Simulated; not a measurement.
How long does CCSD(T) take for C4H14InNSi?

C4H14InNSi has 21 atoms, and is taken here as neutral and with spin multiplicity 1. A run at the CCSD(T)/def2-TZVPP level needed 47 s, on one NVIDIA H100 GPU and 4 threads of an AMD EPYC 7R13 (Zen 3). Every run below took under a minute.

Neighbour distances include: In–N 2.07 Å, In–C 2.17 Å, Si–N 1.72 Å, C–C 1.52 Å. Single points, run with an electronic-structure code. Settings: def2-TZVPP; core potential. Each one ran with one NVIDIA H100 GPU and 4 threads of an AMD EPYC 7R13 (Zen 3).

Method     Energy (hartree)  Dipole (D)  Wall time  Notes
PBE-D4     −694.90217        2.37        2.9 s      also forces
r²SCAN-D4  −695.25515        2.43        4.6 s      also forces
B3LYP-D4   −695.47166        2.38        3.1 s      also forces
PBE0-D4    −694.96486        2.42        4.1 s      also forces
ωB97M-V    −695.13817        2.41        4.2 s      also forces
PBE-QIDH   −694.63774        –           4.0 s
MP2        −693.67140        –           2.4 s
CCSD(T)    −693.79102        –           47 s

No ratio to PBE-D4 is drawn for the higher levels, because of different settings or a GPU on a shared host.

Times are wall-clock times, each measured once on a shared host, where other jobs can slow it. Other jobs may have used the GPU too. The times of the program are those of a development build of December 2026. Unless noted, its times include a search for a lower state from other starts. Results belong to these settings; their convergence is not shown here.
